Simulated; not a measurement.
# CH2AgO: results and run times by method

CH2AgO (SMILES C=O.[Ag+]) has 5 atoms, and is taken here with a charge of +1 and with spin multiplicity 1. A run at the CCSD(T)/def2-TZVPPD level (167 basis functions) took 65 s, on 2 threads of an Arm Neoverse V1. Every run below took under five minutes.

Neighbour distances: C–O 1.21 Å, C–H 1.10 Å. No bond of normal length joins Ag and CH2O, which come within 2.74 Å. Single points, run with an electronic-structure code. Settings: def2-TZVPPD (167 functions); core potential. Each run used 2 threads of an Arm Neoverse V1.

| Method | Energy (hartree) | Correlation energy (hartree) | HOMO–LUMO gap (eV) | Wall time | Notes |
| --- | --- | --- | --- | --- | --- |
| PBE-D4 | −261.15368 | – | – | 1.6 s |  |
| r²SCAN-D4 | −261.25548 | – | – | 3.4 s |  |
| B3LYP-D4 | −261.33496 | – | – | 2.4 s |  |
| PBE0-D4 | −261.14328 | – | 3.87 | 2.0 s |  |
| ωB97M-V | −261.17706 | – | – | 7.0 s |  |
| CCSD(T) | −260.86369 | −1.02956 | – | 65 s | 2 frozen orbitals |

With matching settings and hardware, r²SCAN-D4 took about 2.1 times as long as PBE-D4, ωB97M-V about 4.4 times and CCSD(T) about 40 times.

The CCSD(T) run was launched with `dft run in.yaml --threads 2 --pin off --events-out ev --progress --plain --max-ram 5222MiB`.

Times are wall-clock times, each measured once on a host shared with other jobs, which makes it rough. The times of the program are those of a development build of December 2026. Unless noted, its times include a search for a lower state from other starts. Results belong to these settings; their convergence is not shown here.
